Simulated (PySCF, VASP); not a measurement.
The cost of calculations on AlBrClF

The system is AlBrClF in a periodic box. A run at the G₀W₀@PBE0 level (4 atoms, 1×1×1 k mesh) took 29 s in PySCF, on 2 threads of an Arm Neoverse V2, building on an earlier run.

Cell: 4 atoms, edges of 12.000 Å, angles of 90°. Single points, run with PySCF 2.14.0. Settings: Gaussian basis 6-31g* (all-electron); a 1×1×1 k mesh; no spin polarisation; integrals read from an earlier run. Each run used 2 threads of an Arm Neoverse V2.

Method     Gap (eV)  Correlation energy (eV/atom)  Wall time  Notes
RPA@PBE    –         −5.916                        34 s       20 frozen bands; time includes a second solve with a finite-size correction
G₀W₀@PBE0  11.51     –                             29 s       20 frozen bands

No cost ratio is given, because of a start from an earlier run. The 11.51 eV of G₀W₀@PBE0 is a quasiparticle gap; its starting point has 7.66 eV.

The cell is the same as above. Single point with forces and stress, computed with VASP 6.6.1. Settings: plane waves to 520 eV with PAW (Al, Br, Cl, F); a 1×1×1 k mesh; no spin polarisation. PBE result: gap 5.34 eV, largest force 0.631 eV/Å.

The forces show that the atoms are well away from equilibrium.

The G₀W₀@PBE0 run was launched with:
    OMP_NUM_THREADS=2 python -u run.py > log

Each time is the wall time of a single run on a host shared with other jobs, which makes it rough. Gaps lie between the cell's highest filled and lowest empty level on the k mesh. The results hold for the settings shown, and need not be converged.
